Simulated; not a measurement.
# Timings for C4H10Al: HF and r²SCAN

C4H10Al has 15 atoms, and is taken here with a charge of +1 and with spin multiplicity 1. A run at the r²SCAN-D4/def2-SVP level (124 basis functions) took 2.3 s, on 2 threads of an Arm Neoverse V2. Every run below took under ten seconds.

Neighbour distances: Al–C 2.31 to 2.36 Å, C–C 1.37 to 1.49 Å, Al–H 1.52 to 1.53 Å, C–H 1.09 to 1.10 Å. Single points, computed with an electronic-structure code. Hardware for each run: 2 threads of an Arm Neoverse V2.
- r²SCAN-D4 (def2-SVP, 124 functions; no search from other starts): 2.3 s; energy −400.25430 hartree
- HF (STO-3G, 39 functions): 0.16 s; energy −394.26735 hartree

No ratio is drawn from the two times, since the runs differ in settings.

The r²SCAN-D4/def2-SVP run was launched with `dft run input.yaml --threads 2 --pin off --max-ram 4350MiB --events-out events.jsonl --progress --plain --runs-dir runs`.

Times are wall-clock times, each measured once on a host shared with other jobs, which makes it rough. The program was a development build of December 2026, and later builds may differ in speed. Unless noted, its times include a search for a lower state from other starts. The results hold for the settings shown, and need not be converged.
